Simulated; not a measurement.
# The cost of calculations on CH4S2Zn

CH4S2Zn (SMILES C[S][Zn][SH]) has 8 atoms, and is taken here as neutral and with spin multiplicity 1. A geometry optimisation at the ωB97M-V/def2-SVP level (101 basis functions) needed 2.5 min, on 1 thread of an Arm Neoverse V2. Every run below took under five minutes.

Neighbour distances at the start: Zn–S 2.18 Å, C–S 1.85 Å, S–H 1.36 Å, C–H 1.11 Å. Geometry optimisations, run with an electronic-structure code. Settings: def2-SVP (101 functions). Each one ran with 1 thread of an Arm Neoverse V2.
- PBE-D4: 20 s; energy −2615.14183 hartree, dipole 1.58 D
- ωB97M-V: 2.5 min; energy −2615.64778 hartree, dipole 1.50 D

No cost ratio is given, because of possibly different numbers of steps.

The ωB97M-V run was launched with `dft run input.yaml --threads 1 --pin off --max-ram 2560MiB --backend cpu --events-out ev --progress --plain --runs-dir out`.

Times are wall-clock times, each measured once on a host shared with other jobs, which makes it rough. The program was a development build of December 2026, and later builds may differ in speed. Unless noted, its times include a search for a lower state from other starts. The results hold for the settings shown, and need not be converged.
